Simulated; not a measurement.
The cost of calculations on Mg3Se3

Mg3Se3 has 6 atoms, and is taken here as neutral and with spin multiplicity 3, which need not be its ground state. A run at the MP2/def2-TZVP level (240 basis functions) needed 18 s, on 4 threads of an Arm Neoverse V2, building on an earlier run. Every run below took under a minute.

Neighbour distances: Mg–Se 2.49 to 2.69 Å, Mg–Mg 3.06 to 3.07 Å. Single points, computed with an electronic-structure code. Settings: unrestricted; no search from other starts. Hardware for each run: 4 threads of an Arm Neoverse V2.

Method     Basis                      Energy (hartree)  Correlation energy (hartree)  Wall time  Notes
BLYP-D4    def2-TZVP (240 functions)  −7805.26277       –                             8.0 s      started from an earlier run
PBE-D4     def2-TZVP (240 functions)  −7803.68195       –                             7.5 s      started from an earlier run
r²SCAN-D4  def2-TZVP (240 functions)  −7805.01897       –                             19 s       started from an earlier run
HF         6-31G (120 functions)      −7797.45721       –                             3.7 s
B3LYP-D4   6-31G (120 functions)      −7804.12349       –                             5.0 s
BHLYP-D4   def2-TZVP (240 functions)  −7805.08634       –                             19 s       started from an earlier run
PBE0-D4    def2-TZVP (240 functions)  −7803.95333       –                             29 s       started from an earlier run
MP2        def2-TZVP (240 functions)  −7799.94424       −1.34021                      18 s       30 frozen orbitals; started from an earlier run

With matching settings and hardware, B3LYP-D4/6-31G took about 1.4 times as long as HF/6-31G. No ratio to HF/6-31G is drawn for BHLYP-D4/def2-TZVP, PBE0-D4/def2-TZVP or MP2/def2-TZVP, since the runs differ in settings.

The MP2/def2-TZVP run was launched with:
    dft run in.yaml --threads 4 --pin off --events-out ev --progress --plain --max-ram 4787MiB

Each time is the wall time of a single run on a shared host, where other jobs can slow it. The times of the program are those of a development build of December 2026. Results belong to these settings; their convergence is not shown here.
